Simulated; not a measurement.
# C3H6F2S at 11 levels of theory: results, times and hardware

C3H6F2S (SMILES CSC(C)(F)F) has 12 atoms, and is taken here as neutral and with spin multiplicity 1. A run at the CCSD(T)/def2-TZVPP level (281 basis functions) finished in 4.6 min, on 4 threads of an Intel Xeon at 2.8 GHz. Every run below took under five minutes.

Neighbour distances: C–S 1.80 to 1.82 Å, C–F 1.36 Å, C–C 1.50 Å, C–H 1.09 Å. Single points, computed with an electronic-structure code. Each run used 4 threads of an Intel Xeon at 2.8 GHz.

| Method | Basis | Energy (hartree) | Correlation energy (hartree) | HOMO–LUMO gap (eV) | Dipole (D) | Wall time | Notes |
| --- | --- | --- | --- | --- | --- | --- | --- |
| BLYP-D4 | def2-TZVPP (281 functions) | −715.89680 | – | 5.14 | – | 2.7 s |  |
| revPBE-D4 | def2-TZVPP (281 functions) | −715.81157 | – | 5.22 | – | 2.6 s |  |
| B97M-V | def2-TZVPP (281 functions) | −715.79022 | – | 5.82 | – | 9.0 s |  |
| r²SCAN-D4 | def2-TZVPP (281 functions) | −715.78347 | – | 5.74 | 2.84 | 5.5 s | also forces |
| HSE06-D4 | def2-TZVPP (281 functions) | −715.47328 | – | 6.68 | – | 6.5 s |  |
| LC-ωPBE | def2-TZVPP (281 functions) | −715.66784 | – | 12.57 | – | 3.9 s |  |
| PBE0-D4 | def2-TZVPP (281 functions) | −715.49627 | – | 7.46 | – | 3.9 s |  |
| PBE-QIDH | def2-TZVPP (281 functions) | −715.36254 | – | – | – | 11 s | 10 frozen orbitals |
| MP2 | def2-QZVPP (535 functions) | −714.96263 | −1.28667 | – | – | 40 s | 10 frozen orbitals |
| RPA@PBE | def2-TZVPP (281 functions) | −715.47056 | −1.89312 | – | – | 7.5 s | 10 frozen orbitals |
| CCSD(T) | def2-TZVPP (281 functions) | −714.92912 | −1.27848 | – | – | 4.6 min | 10 frozen orbitals |

On like hardware and at like settings, PBE-QIDH/def2-TZVPP took about 4.0 times as long as BLYP-D4/def2-TZVPP, RPA@PBE/def2-TZVPP about 2.8 times and CCSD(T)/def2-TZVPP about 100 times. No ratio to BLYP-D4/def2-TZVPP is drawn for r²SCAN-D4/def2-TZVPP or MP2/def2-QZVPP, since the runs differ in settings.

The CCSD(T)/def2-TZVPP run was launched with `dft run in.yaml --threads 4 --pin off --events-out ev --progress --plain --max-ram 10444MiB`.

Each time is the wall time of a single run on a host shared with other jobs, which makes it rough. The times of the program are those of a development build of December 2026. Unless noted, its times include a search for a lower state from other starts. Results belong to these settings; their convergence is not shown here.
